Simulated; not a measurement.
Al4Sb5: results and run times by method

Al4Sb5 has 9 atoms, and is taken here as neutral and with spin multiplicity 2. A run at the PBE0-D4/def2-SVP level (202 basis functions) took 49 s, on 4 threads of an Arm Neoverse N1, building on an earlier run. Every run below took under a minute.

Neighbour distances: Sb–Sb 3.07 Å, Al–Sb 2.54 to 2.93 Å, Al–Al 2.72 Å. Single points, computed with an electronic-structure code. Settings: def2-SVP (202 functions); unrestricted; no search from other starts; core potential; started from an earlier run. Each run used 4 threads of an Arm Neoverse N1.

Method     Energy (hartree)  Dipole (D)  Wall time  Notes
PBE-D4     −2170.43288       1.34        23 s       also forces
r²SCAN-D4  −2171.32904       –           50 s
PBE0-D4    −2170.56468       –           49 s

No ratio to PBE-D4 is drawn for r²SCAN-D4 or PBE0-D4, since the runs differ in settings.

The PBE0-D4 run was launched with:
    dft run in.yaml --threads 4 --pin off --events-out ev --progress --plain --max-ram 6963MiB

Times are wall-clock times, each measured once on a shared host, where other jobs can slow it. The times of the program are those of a development build of December 2026. The results hold for the settings shown, and need not be converged.
